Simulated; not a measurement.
How long does r²SCAN take for CFSSi?

CFSSi has 4 atoms, and is taken here with a charge of −1 and with spin multiplicity 1. A run at the r²SCAN-D4/def2-SVPD level (94 basis functions) finished in 2.6 s, on 1 thread of an Arm Neoverse V1. Every run below took under ten seconds.

Neighbour distances: C–S 1.62 Å, Si–C 1.75 Å. No bond of normal length joins CSSi and F, which come within 2.20 Å. Single points, run with an electronic-structure code. Each one ran with 1 thread of an Arm Neoverse V1.

Method     Basis                     Energy (hartree)  Wall time  Notes
r²SCAN-D4  def2-SVPD (94 functions)  −825.14865        2.6 s      no search from other starts
HF         STO-3G (28 functions)     −813.75609        0.18 s

No ratio is drawn from the two times, since the runs differ in settings.

The r²SCAN-D4/def2-SVPD run was launched with:
    dft run input.yaml --threads 1 --pin off --max-ram 2610MiB --events-out events.jsonl --progress --plain --runs-dir runs

Times are wall-clock times, each measured once on a shared host, where other jobs can slow it. The program was a development build of December 2026, and later builds may differ in speed. Unless noted, its times include a search for a lower state from other starts. The results hold for the settings shown, and need not be converged.
